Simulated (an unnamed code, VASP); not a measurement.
# How long does r²SCAN take for GeSb2Te4?

The system is a crystal of composition GeSb2Te4. A relaxation of cell and atoms at the r²SCAN+rVV10 level (7 atoms, 4×4×4 k mesh) needed 64 min in VASP, with 1 MPI rank on an Intel Xeon 6975P-C (Granite Rapids).

Starting cell: 7 atoms, space group I422, edges of 6.465 Å, angles of 109.9°, 109.9° and 108.7°, 29.71 Å³ per atom. Relaxation of cell and atoms, computed with VASP 6.6.1. Settings: plane waves to 600 eV with PAW (Ge_d, Sb, Te); a 4×4×4 k mesh; no spin polarisation. r²SCAN+rVV10 took 64 min with 1 MPI rank on an Intel Xeon 6975P-C (Granite Rapids). Result: relaxed volume 32.52 Å³/atom, no gap.

The time of r²SCAN+rVV10 includes a first step with PBE, which took 50 s. A busy host probably lengthened the run of r²SCAN+rVV10.

Starting cell: 7 atoms, space group P1, edges of 6.389, 6.467 and 6.523 Å, angles of 111°, 109.4° and 108.2°, 29.56 Å³ per atom. Relaxation of cell and atoms, computed with the unnamed code. Settings: plane waves to 420 eV with PAW; a 4×4×4 k mesh; no spin polarisation; PBEsol. Result: relaxed volume 31.51 Å³/atom, gap 0.26 eV.

Each step of the r²SCAN+rVV10 run was launched with `mpirun -np 1 vasp_std > vasp.out`.

Times are wall-clock times, each measured once on a host shared with other jobs, which makes it rough. Gaps are read on the k mesh, which can miss the band edges. The results hold for the settings shown, and need not be converged.
